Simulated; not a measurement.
# Si2SbH2Cl at 2 levels of theory: results, times and hardware

Si2SbH2Cl (SMILES [Cl][Sb]1[SiH]=[SiH]1) has 6 atoms, and is taken here as neutral and with spin multiplicity 1. A run at the r²SCAN-D4/def2-SVP level (90 basis functions) needed 5.7 s, on 1 thread of an AMD EPYC (Zen 3).

Neighbour distances: Sb–Cl 2.50 Å, Si–Sb 2.56 to 2.85 Å, Si–Si 2.31 Å, Si–H 1.48 to 1.51 Å. Single points, run with an electronic-structure code. Hardware for each run: 1 thread of an AMD EPYC (Zen 3).
- r²SCAN-D4 (def2-SVP, 90 functions; no search from other starts; core potential): 5.7 s; energy −1280.28880 hartree, HOMO–LUMO gap 1.68 eV
- HF (STO-3G, 56 functions): 2.8 s; energy −7278.25168 hartree

No cost ratio is given, since the runs differ in settings.

The r²SCAN-D4/def2-SVP run was launched with `dft run input.yaml --threads 1 --pin off --max-ram 2610MiB --events-out events.jsonl --progress --plain --runs-dir runs`.

Times are wall-clock times, each measured once on a shared host, where other jobs can slow it. The times of the program are those of a development build of December 2026. Unless noted, its times include a search for a lower state from other starts. The results hold for the settings shown, and need not be converged.
